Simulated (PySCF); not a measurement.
The cost of calculations on C5H7F3O

C5H7F3O (SMILES CCC(C=O)C(F)(F)F) has 16 atoms, and is taken here as neutral and with spin multiplicity 1. An NMR calculation at the PBE0/pcSseg-1 level (188 basis functions) finished in 24 s in PySCF, on 1 thread of an Arm Neoverse V1. Every run below took under a minute.

Neighbour distances: C–F 1.33 to 1.34 Å, C–O 1.20 Å, C–C 1.52 Å, C–H 1.10 to 1.12 Å. NMR calculations, computed with PySCF 2.14.0 (with in-house routines). Settings: pcSseg-1 (188 functions); density fitting. Each run used 1 thread of an Arm Neoverse V1.

Method   Mean C shielding (ppm)  Mean H shielding (ppm)  HOMO–LUMO gap (eV)  Wall time  Notes
PBE0     99.6                    28.59                   6.70                24 s       also field gradients
ωB97X-D  99.6                    28.72                   10.54               30 s

No cost ratio is given, since the runs differ in settings.

Times are wall-clock times, each measured once on a host shared with other jobs, which makes it rough. The results hold for the settings shown, and need not be converged.
